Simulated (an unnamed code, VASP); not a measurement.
# Sn3GeTe4 at 3 levels of theory: results, times and hardware

The system is a crystal of composition Sn3GeTe4. A run at the HSE06 level (8 atoms, 2×2×4 k mesh) needed 5.4 min in the unnamed code, on 4 threads of an Arm Neoverse N1.

Cell: 8 atoms, space group Cm, edges of 7.732, 7.732 and 4.552 Å, angles of 91.9°, 91.9° and 69.6°, 31.87 Å³ per atom. Single points with forces, stress and bands on a path, run with the unnamed code. Settings: no spin polarisation. Each run used 4 threads of an Arm Neoverse N1.

| Method | Basis | k mesh | Gap (eV) | Pressure (GPa) | Largest force (eV/Å) | Wall time |
| --- | --- | --- | --- | --- | --- | --- |
| PBE | PAW, 420 eV | 4×4×6 | 0.20 | 0.8 | 0.173 | 67 s |
| r²SCAN | PAW, 500 eV | 4×4×6 | 0.29 | 0.0 | 0.003 | 73 s |
| HSE06 | PAW, 420 eV | 2×2×4 | 0.41 | −0.3 | 0.161 | 5.4 min |

No ratio to PBE is drawn for r²SCAN or HSE06, since the runs differ in settings.

The cell is the same as above. Single points with forces and stress, run with VASP 6.6.1. Settings: no spin polarisation.

| Method | Basis | k mesh | Gap (eV) | Pressure (GPa) | Largest force (eV/Å) |
| --- | --- | --- | --- | --- | --- |
| PBE | PAW (Ge_d, Sn_d, Te), 500 eV | 4×4×6 | 0.20 | 0.8 | 0.183 |
| r²SCAN | PAW (Ge_d, Sn_d, Te), 550 eV | 4×4×6 | 0.29 | 0.0 | 0.014 |
| HSE06 | PAW (Ge_d, Sn_d, Te), 410 eV | 2×2×4 | 0.38 | −0.5 | 0.164 |

Starting cell: 8 atoms, space group Cm, edges of 7.770, 7.770 and 4.534 Å, angles of 91.2°, 91.2° and 70°, 32.13 Å³ per atom. Relaxation of cell and atoms, computed with the unnamed code. Settings: plane waves to 500 eV with PAW; a 4×4×6 k mesh; no spin polarisation. r²SCAN took 6.7 min on 4 threads of an Arm Neoverse N1. Result: relaxed volume 31.87 Å³/atom, gap 0.29 eV.

The HSE06 (unnamed code) run was launched with `dft run input.yaml --threads 4 --pin off --max-ram 6451MiB --backend cpu --events-out ev --progress --plain --runs-dir out`.

Each time is the wall time of a single run on a host shared with other jobs, which makes it rough. The times of the unnamed code are those of a development build of December 2026. Gaps are read on the k mesh, which can miss the band edges. Results belong to these settings; their convergence is not shown here.
